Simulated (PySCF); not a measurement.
# How long does PBE0 take for C6H5BrO2S?

C6H5BrO2S (SMILES COc1ccsc1C(=O)Br) has 15 atoms, and is taken here as neutral and with spin multiplicity 1. An NMR calculation at the PBE0/pcSseg-1 level (226 basis functions) finished in 61 s in PySCF, on 1 thread of an Arm Neoverse V1. Every run below took under five minutes.

Neighbour distances include: C–Br 2.00 Å, C–S 1.70 to 1.73 Å, C–O 1.18 to 1.41 Å, C–C 1.37 to 1.44 Å. NMR calculations, run with PySCF 2.14.0 (with in-house routines). Settings: pcSseg-1 (226 functions); density fitting. Each run used 1 thread of an Arm Neoverse V1.
- PBE0 (also field gradients): 61 s; mean C shielding 55.0 ppm, mean H shielding 26.18 ppm, HOMO–LUMO gap 5.00 eV
- WP04: 59 s; mean C shielding 40.1 ppm, mean H shielding 26.63 ppm, HOMO–LUMO gap 4.08 eV

No ratio is drawn from the two times, since the runs differ in settings.

Each time is the wall time of a single run on a shared host, where other jobs can slow it. The results hold for the settings shown, and need not be converged.
